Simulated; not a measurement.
# Timings for Ga4Bi3Sb: PBE and r²SCAN

The system is a crystal of composition Ga4Bi3Sb. A run at the r²SCAN level (8 atoms, 6×4×4 k mesh) finished in 80 s, on 2 threads of an Arm Neoverse V1. Every run below took under five minutes.

Cell: 8 atoms, space group Pmm2, edges of 4.459, 8.918 and 6.285 Å, angles of 90°, 31.24 Å³ per atom. Single points with forces, stress and bands on a path, run with an electronic-structure code. Settings: a 6×4×4 k mesh; no spin polarisation. Hardware for each run: 2 threads of an Arm Neoverse V1.

| Method | Basis | Gap (eV) | Pressure (GPa) | Largest force (eV/Å) | Wall time |
| --- | --- | --- | --- | --- | --- |
| PBE | PAW, 420 eV | none | 1.9 | 0.030 | 38 s |
| r²SCAN | PAW, 500 eV | none | 0.0 | 0.001 | 80 s |

No cost ratio is given, since the runs differ in settings.

The r²SCAN run was launched with `dft run input.yaml --threads 2 --pin off --max-ram 3686MiB --backend cpu --events-out ev --progress --plain --runs-dir out`.

Times are wall-clock times, each measured once on a shared host, where other jobs can slow it. The program was a development build of December 2026, and later builds may differ in speed. The results hold for the settings shown, and need not be converged.
